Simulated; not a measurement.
# The cost of calculations on CH3AlTe

CH3AlTe has 6 atoms, and is taken here as neutral and with spin multiplicity 1. A run at the CCSD(T)/def2-TZVPP level (165 basis functions) took 41 s, on 2 threads of an Arm Neoverse V2. Every run below took under a minute.

Neighbour distances include: Al–Te 3.00 Å, C–Te 2.17 Å, Al–C 2.01 Å, Te–H 1.66 Å. Single points, run with an electronic-structure code. Settings: def2-TZVPP (165 functions); core potential. Each one ran with 2 threads of an Arm Neoverse V2.

| Method | Energy (hartree) | Correlation energy (hartree) | HOMO–LUMO gap (eV) | Wall time | Notes |
| --- | --- | --- | --- | --- | --- |
| PBE-D4 | −550.16048 | – | – | 1.9 s |  |
| r²SCAN-D4 | −550.40143 | – | – | 3.5 s |  |
| B3LYP-D4 | −550.47639 | – | – | 2.5 s |  |
| PBE0-D4 | −550.20363 | – | 4.33 | 2.3 s |  |
| ωB97M-V | −550.28535 | – | – | 9.0 s |  |
| CCSD(T) | −549.24763 | −0.72999 | – | 41 s | 10 frozen orbitals |

On like hardware and at like settings, r²SCAN-D4 took about 1.8 times as long as PBE-D4, ωB97M-V about 4.7 times and CCSD(T) about 21 times.

The CCSD(T) run was launched with `dft run in.yaml --threads 2 --pin off --events-out ev --progress --plain --max-ram 4352MiB`.

Times are wall-clock times, each measured once on a shared host, where other jobs can slow it. The times of the program are those of a development build of December 2026. Unless noted, its times include a search for a lower state from other starts. Results belong to these settings; their convergence is not shown here.
